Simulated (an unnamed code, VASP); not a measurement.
# The cost of calculations on Si5H12O2

The system is Si5H12O2 in a periodic box. A run at the HSE06 level (19 atoms, 1×1×1 k mesh) needed 24 s in the unnamed code, on 8 threads of an Arm Neoverse V1.

Cell: 19 atoms, edges of 15.000 Å, angles of 90°. Single points with forces, computed with the unnamed code. Settings: a 1×1×1 k mesh; no spin polarisation. Hardware for each run: 8 threads of an Arm Neoverse V1.

| Method | Basis | Gap (eV) | Largest force (eV/Å) | Wall time |
| --- | --- | --- | --- | --- |
| LDA | PAW, 420 eV | 4.41 | 0.518 | 2.2 s |
| PBE | PAW, 420 eV | 4.54 | 0.015 | 3.8 s |
| r²SCAN | PAW, 500 eV | 5.01 | 0.370 | 32 s |
| HSE06 | PAW, 420 eV | 5.67 | 0.451 | 24 s |

With matching settings and hardware, HSE06 took about 6.4 times as long as PBE. No ratio to PBE is drawn for r²SCAN, since the runs differ in settings. From PBE to HSE06 the gap goes from 4.54 to 5.67 eV.

The cell is the same as above. Single points with forces and stress, computed with VASP 6.6.1. Settings: a 1×1×1 k mesh; no spin polarisation. Each run used 1 MPI rank on an AMD EPYC (Zen 5).

| Method | Basis | Gap (eV) | Largest force (eV/Å) | Notes |
| --- | --- | --- | --- | --- |
| PBE | PAW (H, O, Si), 520 eV | 4.54 | 0.076 |  |
| r²SCAN | PAW (H, O, Si), 580 eV | 5.01 | 0.310 |  |
| HSE06 | PAW (H, O, Si), 520 eV | 5.68 | 0.390 | PRECFOCK = Fast |

The gap is 1.14 eV wider with HSE06 than with PBE.

The HSE06 (unnamed code) run was launched with `dft run input.yaml --threads 8 --pin off --max-ram 32768MiB --backend cpu --events-out ev --progress --plain --runs-dir out`.

Each time is the wall time of a single run on a host shared with other jobs, which makes it rough. The times of the unnamed code are those of a development build of December 2026. Gaps lie between the cell's highest filled and lowest empty level on the k mesh. Results belong to these settings; their convergence is not shown here.
